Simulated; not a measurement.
# How long does r²SCAN take for Mo2C?

The system is a crystal of composition Mo2C. A relaxation of cell and atoms at the r²SCAN level (3 atoms, 6×6×6 k mesh) took 45 s, on 1 thread of a virtual AMD Turin (Zen 5). Every run below took under a minute.

Starting cell: 3 atoms, space group P6/mmm, edges of 3.388, 3.388 and 3.658 Å, angles of 90°, 90° and 120°, 12.12 Å³ per atom. Relaxations of cell and atoms, computed with an electronic-structure code. Settings: a 6×6×6 k mesh; no spin polarisation.

| Method | Basis | Relaxed volume (Å³/atom) | Gap (eV) | Wall time | Hardware |
| --- | --- | --- | --- | --- | --- |
| PBE | PAW, 420 eV | 13.69 | none | 24 s | 1 thread, Arm Neoverse V1 |
| r²SCAN | PAW, 500 eV | 13.46 | none | 45 s | 1 thread, virtual AMD Turin (Zen 5) |

No ratio is drawn from the two times, since the runs differ in hardware and settings.

The r²SCAN run was launched with `dft run input.yaml --threads 1 --pin off --max-ram 3072MiB --backend cpu --events-out ev --progress --plain --runs-dir out`.

Times are wall-clock times, each measured once on a host shared with other jobs, which makes it rough. The program was a development build of December 2026, and later builds may differ in speed. The results hold for the settings shown, and need not be converged.
